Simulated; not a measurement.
How long does CCSD(T) take for CH4OSiTe?

CH4OSiTe (SMILES CO[SiH]=[Te]) has 8 atoms, and is taken here as neutral and with spin multiplicity 1. A run at the CCSD(T)/def2-SVP level (92 basis functions) needed 6.6 s, on 1 thread of an Intel Xeon 6975P-C (Granite Rapids). Every run below took under ten seconds.

Neighbour distances include: Si–Te 2.30 Å, Si–O 1.66 Å, C–O 1.42 Å, Si–H 1.51 Å. Single points, computed with an electronic-structure code. Settings: core potential. Each run used 1 thread of an Intel Xeon 6975P-C (Granite Rapids).

Method   Basis                       Energy (hartree)  Correlation energy (hartree)  HOMO–LUMO gap (eV)  Dipole (D)  Wall time  Notes
PBE0     def2-TZVPD (215 functions)  −673.11048        –                             4.23                3.59        7.8 s      also forces
MP2      def2-TZVPP (210 functions)  −672.07754        −0.98337                      –                   –           5.4 s      11 frozen orbitals
CCSD(T)  def2-SVP (92 functions)     −671.42493        −0.58704                      –                   –           6.6 s      11 frozen orbitals

No ratio to PBE0/def2-TZVPD is drawn for MP2/def2-TZVPP or CCSD(T)/def2-SVP, since the runs differ in settings.

Another geometry was used too. Neighbour distances include: Si–Te 2.32 Å, Si–O 1.61 Å, C–O 1.39 Å, Si–H 1.46 Å. Single point, computed with an electronic-structure code. Settings: def2-SVP (92 functions); no search from other starts; core potential. r²SCAN-D4 took 1.4 s on 1 thread of an Intel Xeon 6975P-C (Granite Rapids). Result: energy −673.11278 hartree.

The CCSD(T)/def2-SVP run was launched with:
    dft run input.yaml --threads 1 --pin off --max-ram 2610MiB --events-out events.jsonl --progress --plain --runs-dir runs

Each time is the wall time of a single run on a shared host, where other jobs can slow it. The program was a development build of December 2026, and later builds may differ in speed. Unless noted, its times include a search for a lower state from other starts. Results belong to these settings; their convergence is not shown here.
